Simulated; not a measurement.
# The cost of calculations on C2H4Li

C2H4Li has 7 atoms, and is taken here with a charge of −1 and with spin multiplicity 1. A run at the r²SCAN-D4/def2-SVPD level (84 basis functions) took 1.2 s, on 2 threads of an Arm Neoverse V1. Every run below took under ten seconds.

Neighbour distances: C–C 1.25 Å, Li–C 2.12 to 2.49 Å, C–H 1.08 to 1.22 Å, Li–H 1.47 to 1.84 Å. No bond of normal length joins C2H3Li and H, which come within 1.30 Å. Single points, computed with an electronic-structure code. Hardware for each run: 2 threads of an Arm Neoverse V1.

| Method | Basis | Energy (hartree) | Wall time | Notes |
| --- | --- | --- | --- | --- |
| r²SCAN-D4 | def2-SVPD (84 functions) | −85.84467 | 1.2 s | no search from other starts |
| HF | STO-3G (19 functions) | −84.11089 | 0.08 s |  |

No cost ratio is given, since the runs differ in settings.

The r²SCAN-D4/def2-SVPD run was launched with `dft run input.yaml --threads 2 --pin off --max-ram 4350MiB --events-out events.jsonl --progress --plain --runs-dir runs`.

Each time is the wall time of a single run on a shared host, where other jobs can slow it. The times of the program are those of a development build of December 2026. Unless noted, its times include a search for a lower state from other starts. Results belong to these settings; their convergence is not shown here.
